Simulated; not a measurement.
# The cost of calculations on In32AlP32

The system is a supercell of composition In32AlP32 with a charge of +2 per cell. A run at the HSE06 level (65 atoms, 1×1×1 shifted k mesh) finished in 55 s, on one NVIDIA GB200 GPU and 8 threads of an Arm Neoverse V2. Every run below took under a minute.

Cell: 65 atoms, edges of 11.756 Å, angles of 90°, 25.00 Å³ per atom. Single point with forces, populations and analysis of states, computed with an electronic-structure code. Settings: plane waves to 420 eV with PAW; a 1×1×1 shifted k mesh; spin-polarised; symmetry off. HSE06 took 55 s on one NVIDIA GB200 GPU and 8 threads of an Arm Neoverse V2. Result: largest force 0.175 eV/Å.

At one k point in this cell, the results of HSE06 may be off.

Starting cell: 65 atoms, edges of 11.756 Å, angles of 90°, 25.00 Å³ per atom. Its atoms' positions may differ from those above. Relaxation of the atoms, computed with an electronic-structure code. Further output: populations. Settings: plane waves to 420 eV with PAW; a 1×1×1 shifted k mesh; spin-polarised; symmetry off. PBEsol took 10 s on one NVIDIA GB200 GPU and 8 threads of an Arm Neoverse V2. Result: gap 0.27 eV, net moment 1.00 μB.

The HSE06 run was launched with `dft run in.yaml --threads 8 --pin off --max-ram 118750MiB --runs-dir r --events-out ev --progress --plain --backend cuda --devices 0, --max-vram 170GiB`.

Times are wall-clock times, each measured once on a host shared with other jobs, which makes it rough. Other jobs may have used the GPU too. The times of the program are those of a development build of December 2026. With spin, its times can include a search for a lower state. Gaps lie between the cell's highest filled and lowest empty level on the k mesh. Results belong to these settings; their convergence is not shown here.
